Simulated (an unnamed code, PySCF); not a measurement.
What r²SCAN cost for C4H5F3Se

C4H5F3Se (SMILES FC(F)=C(F)CC[SeH]) has 13 atoms, and is taken here as neutral and with spin multiplicity 1.

Neighbour distances include: C–Se 1.97 Å, C–F 1.32 to 1.35 Å, C–C 1.33 to 1.53 Å, Se–H 1.45 Å. Single points, run with the unnamed code. Each one ran with 4 threads of an Arm Neoverse V1.

Method     Basis                     Energy (hartree)  Wall time  Notes
r²SCAN-D4  def2-SVP (155 functions)  −2855.61033       2.5 s      no search from other starts
HF         STO-3G (58 functions)     −2820.16182       0.30 s

No cost ratio is given, since the runs differ in settings.

Another geometry was used too. Neighbour distances include: C–Se 2.03 Å, C–F 1.32 to 1.37 Å, C–C 1.31 to 1.55 Å, Se–H 1.45 Å. The geometry need not be a minimum. NMR calculation, computed with PySCF 2.14.0 (with in-house routines). Settings: pcSseg-1 (185 functions); density fitting; PBE0. Result: mean C shielding 89.4 ppm, mean H shielding 28.36 ppm, HOMO–LUMO gap 6.13 eV.

The r²SCAN-D4/def2-SVP run was launched with:
    dft run input.yaml --threads 4 --pin off --max-ram 7830MiB --events-out events.jsonl --progress --plain --runs-dir runs

Each time is the wall time of a single run on a shared host, where other jobs can slow it. The unnamed code was a development build of December 2026, and later builds may differ in speed. Unless noted, its times include a search for a lower state from other starts. The results hold for the settings shown, and need not be converged.
